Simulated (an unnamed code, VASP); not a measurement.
# The cost of calculations on Cs2RbAgF6

The system is a crystal of composition Cs2RbAgF6. A run at the r²SCAN level (10 atoms, 7×7×7 k mesh) took 3.4 min in the unnamed code, on 1 thread of an Arm Neoverse N1, building on an earlier run.

Cell: 10 atoms, space group Fm-3m, edges of 6.530 Å, angles of 60°, 19.69 Å³ per atom. Single point with forces, stress, bands on a path, DOS, Bader charges, populations and fields on a grid, computed with the unnamed code. Settings: plane waves to 500 eV with PAW; a 7×7×7 k mesh; no spin polarisation; started from an earlier run. r²SCAN took 3.4 min on 1 thread of an Arm Neoverse N1. Result: no gap, pressure 0.9 GPa, largest force 0.834 eV/Å.

The forces show that the atoms are well away from equilibrium.

Another cell: 10 atoms, space group P1, edges of 6.530 Å, angles of 60°, 19.69 Å³ per atom. Single point with forces and stress, run with VASP 6.6.1. Settings: plane waves to 520 eV with PAW (Ag, Cs_sv, F, Rb_sv); a 3×3×3 k mesh; no spin polarisation; symmetry off; PBE. Result: no gap, pressure 5.2 GPa, largest force 1.973 eV/Å.

The forces show that the atoms are well away from equilibrium.

The r²SCAN run was launched with `dft run input.yaml --threads 1 --pin off --max-ram 2560MiB --backend cpu --events-out ev --progress --plain --runs-dir out`.

Times are wall-clock times, each measured once on a host shared with other jobs, which makes it rough. The unnamed code was a development build of December 2026, and later builds may differ in speed. Results belong to these settings; their convergence is not shown here.
